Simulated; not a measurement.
# Timings for CH3Cl3Ge: PBE, PBE0 and more

CH3Cl3Ge has 8 atoms, and is taken here with a charge of −1 and with spin multiplicity 2. A run at the PBE0-D4/def2-TZVPD level (256 basis functions) took 24 s, on 4 threads of an Intel Xeon at 2.7 GHz.

Neighbour distances: Ge–Cl 2.15 Å, Ge–C 1.93 Å, C–H 1.10 Å. Single points, run with an electronic-structure code. Settings: def2-TZVPD (256 functions); unrestricted; no search from other starts. Each one ran with 4 threads of an Intel Xeon at 2.7 GHz.

| Method | Energy (hartree) | Wall time | Notes |
| --- | --- | --- | --- |
| PBE-D4 | −3496.80533 | 9.0 s | started from an earlier run |
| LC-ωPBE | −3497.03510 | 15 s | started from an earlier run |
| PBE0-D4 | −3496.96888 | 24 s |  |

No ratio to PBE-D4 is drawn for LC-ωPBE or PBE0-D4, because of different settings or a start from an earlier run. The highest filled level lies above zero in at least one run, where the extra charge is then held only by the finite basis.

The PBE0-D4 run was launched with `dft run in.yaml --threads 4 --pin off --events-out ev --progress --plain --max-ram 4787MiB`.

Each time is the wall time of a single run on a shared host, where other jobs can slow it. The program was a development build of December 2026, and later builds may differ in speed. The results hold for the settings shown, and need not be converged.
